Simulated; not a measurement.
# What PBE0 and CCSD(T) cost for CSbSi2

CSbSi2 has 4 atoms, and is taken here with a charge of −1 and with spin multiplicity 1. A run at the CCSD(T)/def2-SVPD level (100 basis functions) finished in 16 s, on 1 thread of an Arm Neoverse V1. Every run below took under a minute.

Neighbour distances: Si–Sb 2.47 to 3.10 Å, C–Sb 2.35 Å, Si–C 1.71 to 1.83 Å. Single points, run with an electronic-structure code. Settings: core potential. Each one ran with 1 thread of an Arm Neoverse V1.

| Method | Basis | Energy (hartree) | Correlation energy (hartree) | HOMO–LUMO gap (eV) | Wall time | Notes |
| --- | --- | --- | --- | --- | --- | --- |
| PBE0 | def2-TZVPD (179 functions) | −857.07173 | – | 2.15 | 11 s | also forces |
| MP2 | def2-TZVPPD (189 functions) | −855.68750 | −0.72790 | – | 11 s | 15 frozen orbitals |
| CCSD(T) | def2-SVPD (100 functions) | −855.20669 | −0.49737 | – | 16 s | 15 frozen orbitals |

No ratio to PBE0/def2-TZVPD is drawn for MP2/def2-TZVPPD or CCSD(T)/def2-SVPD, since the runs differ in settings.

The CCSD(T)/def2-SVPD run was launched with `dft run input.yaml --threads 1 --pin off --max-ram 2610MiB --events-out events.jsonl --progress --plain --runs-dir runs`.

Each time is the wall time of a single run on a shared host, where other jobs can slow it. The program was a development build of December 2026, and later builds may differ in speed. Unless noted, its times include a search for a lower state from other starts. Results belong to these settings; their convergence is not shown here.
